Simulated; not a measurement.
# What PBEsol and r²SCAN cost for BrCl

The system is a crystal of composition BrCl. A relaxation of cell and atoms at the r²SCAN+rVV10 level (6 atoms, 6×6×2 k mesh) needed 2.9 min, on 2 threads of an AMD EPYC 7R13 (Zen 3). Every run below took under five minutes.

Starting cell: 6 atoms, space group P3_221, edges of 4.857, 4.857 and 10.786 Å, angles of 90°, 90° and 120°, 36.72 Å³ per atom. Relaxation of cell and atoms, run with an electronic-structure code. Settings: plane waves to 500 eV with PAW; a 6×6×2 k mesh; no spin polarisation. r²SCAN+rVV10 took 2.9 min on 2 threads of an AMD EPYC 7R13 (Zen 3). Result: relaxed volume 28.89 Å³/atom, gap 1.52 eV.

Starting cell: 6 atoms, space group P3_221, edges of 4.996, 4.996 and 10.989 Å, angles of 90°, 90° and 120°, 39.59 Å³ per atom. Relaxation of cell and atoms, run with an electronic-structure code. Settings: plane waves to 420 eV with PAW; a 6×6×2 k mesh; no spin polarisation. PBEsol took 17 s on 2 threads of an AMD EPYC 7R13 (Zen 3). Result: relaxed volume 36.72 Å³/atom, gap 1.88 eV.

The r²SCAN+rVV10 run was launched with `dft run input.yaml --threads 2 --pin off --max-ram 20275MiB --backend cpu --events-out ev --progress --plain --runs-dir out`.

Each time is the wall time of a single run on a shared host, where other jobs can slow it. The times of the program are those of a development build of December 2026. Gaps are read on the k mesh, which can miss the band edges. Results belong to these settings; their convergence is not shown here.
